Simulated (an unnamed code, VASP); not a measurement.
# How long does r²SCAN take for YFe3?

The system is a crystal of composition YFe3. A run at the r²SCAN level (4 atoms, 9×9×9 k mesh) took 4.5 min in VASP, with 1 MPI rank on an AMD EPYC 7R13 (Zen 3).

Starting cell: 4 atoms, space group Pm-3m, edges of 3.944 Å, angles of 90°, 15.33 Å³ per atom. Relaxation of cell and atoms, computed with the unnamed code. Further output: populations. Settings: plane waves to 420 eV with PAW; a 12×12×12 k mesh; spin-polarised; PBE. Result: relaxed volume 15.52 Å³/atom, no gap, net moment 6.73 μB.

Another cell: 4 atoms, space group Pm-3m, edges of 3.933 Å, angles of 90°, 15.21 Å³ per atom. Single point with fields on a grid, run with VASP 6.6.1. Settings: plane waves to 660 eV with PAW (Fe, Y_sv); a 9×9×9 k mesh; no spin polarisation. r²SCAN took 4.5 min with 1 MPI rank on an AMD EPYC 7R13 (Zen 3). Result: no gap, pressure −11.5 GPa.

The time of r²SCAN includes a first step with PBE, which took 62 s.

Each step of the r²SCAN run was launched with `mpirun -np 1 vasp_std > vasp.out`.

Each time is the wall time of a single run on a shared host, where other jobs can slow it. Results belong to these settings; their convergence is not shown here.
